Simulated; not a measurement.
# How long does CCSD(T) take for CHCl2F2Si?

CHCl2F2Si (SMILES F[Si](F)(Cl)[CH+]Cl) has 7 atoms, and is taken here with a charge of +1 and with spin multiplicity 1. A run at the CCSD(T)/def2-SVP level (101 basis functions) finished in 18 s, on 1 thread of an Arm Neoverse V2.

Neighbour distances include: Si–Cl 2.00 Å, C–Cl 1.63 Å, Si–F 1.57 Å, Si–C 1.93 Å. Single points, computed with an electronic-structure code. Each one ran with 1 thread of an Arm Neoverse V2.

| Method | Basis | Energy (hartree) | Correlation energy (hartree) | HOMO–LUMO gap (eV) | Wall time | Notes |
| --- | --- | --- | --- | --- | --- | --- |
| PBE0 | def2-SVPD (152 functions) | −1446.88392 | – | 4.31 | 11 s | also forces |
| MP2 | def2-TZVPP (233 functions) | −1446.36461 | −1.11457 | – | 13 s | 18 frozen orbitals |
| CCSD(T) | def2-SVP (101 functions) | −1445.40459 | −0.90118 | – | 18 s | 18 frozen orbitals |

No ratio to PBE0/def2-SVPD is drawn for MP2/def2-TZVPP or CCSD(T)/def2-SVP, since the runs differ in settings.

Another geometry was used too. Neighbour distances include: Si–Cl 1.94 Å, C–Cl 1.59 Å, Si–F 1.58 Å, Si–C 1.98 Å. Single point, computed with an electronic-structure code. Settings: def2-SVP (101 functions); no search from other starts. r²SCAN-D4 took 4.2 s on 1 thread of an Arm Neoverse V2. Result: energy −1447.32334 hartree, HOMO–LUMO gap 2.55 eV.

The CCSD(T)/def2-SVP run was launched with `dft run input.yaml --threads 1 --pin off --max-ram 2610MiB --events-out events.jsonl --progress --plain --runs-dir runs`.

Each time is the wall time of a single run on a shared host, where other jobs can slow it. The times of the program are those of a development build of December 2026. Unless noted, its times include a search for a lower state from other starts. Results belong to these settings; their convergence is not shown here.
